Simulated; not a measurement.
Al8Sb7I3: results and run times by method

Al8Sb7I3 has 18 atoms, and is taken here with a charge of −1 and with spin multiplicity 2. A run at the PBE0-D4/def2-TZVP level (796 basis functions) took 12 s, on one NVIDIA H100 GPU and 2 threads of an AMD EPYC 7R13 (Zen 3), building on an earlier run. Every run below took under a minute.

Neighbour distances: Sb–Sb 2.90 Å, Al–I 2.54 to 2.58 Å, Al–Sb 2.62 to 2.98 Å, Al–Al 2.75 to 3.01 Å. Single points, computed with an electronic-structure code. Settings: def2-TZVP (796 functions); unrestricted; no search from other starts; density fitting; core potential; started from an earlier run. Hardware for each run: one NVIDIA H100 GPU and 2 threads of an AMD EPYC 7R13 (Zen 3).

Method   Energy (hartree)  Wall time
PBE-D4   −4514.32938       9.5 s
PBE0-D4  −4514.64924       12 s

No cost ratio is given, because of a start from an earlier run.

The PBE0-D4 run was launched with:
    dft run in.yaml --threads 2 --pin off --events-out ev --progress --plain --max-ram 32768MiB --backend cuda --devices 0, --max-vram 18GiB

Times are wall-clock times, each measured once on a host shared with other jobs, which makes it rough. Other jobs may have used the GPU too. The times of the program are those of a development build of December 2026. Results belong to these settings; their convergence is not shown here.
